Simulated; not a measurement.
# C4H4Ge: results and run times by method

C4H4Ge has 9 atoms, and is taken here with a charge of +1 and with spin multiplicity 2. A run at the PBE0-D4/def2-TZVP level (196 basis functions) finished in 14 s, on 2 threads of an Intel Xeon 6975P-C (Granite Rapids), building on an earlier run.

Neighbour distances: Ge–C 1.90 Å, C–C 1.22 Å, Ge–H 1.53 Å, C–H 1.08 Å. Single points, run with an electronic-structure code. Settings: def2-TZVP (196 functions); unrestricted; no search from other starts; started from an earlier run. Each run used 2 threads of an Intel Xeon 6975P-C (Granite Rapids).
- PBE-D4: 5.5 s; energy −2230.87559 hartree
- r²SCAN-D4: 18 s; energy −2231.28493 hartree
- PBE0-D4: 14 s; energy −2230.92448 hartree

No ratio to PBE-D4 is drawn for r²SCAN-D4 or PBE0-D4, because of a start from an earlier run.

The PBE0-D4 run was launched with `dft run in.yaml --threads 2 --pin off --events-out ev --progress --plain --max-ram 4352MiB`.

Times are wall-clock times, each measured once on a shared host, where other jobs can slow it. The times of the program are those of a development build of December 2026. Results belong to these settings; their convergence is not shown here.
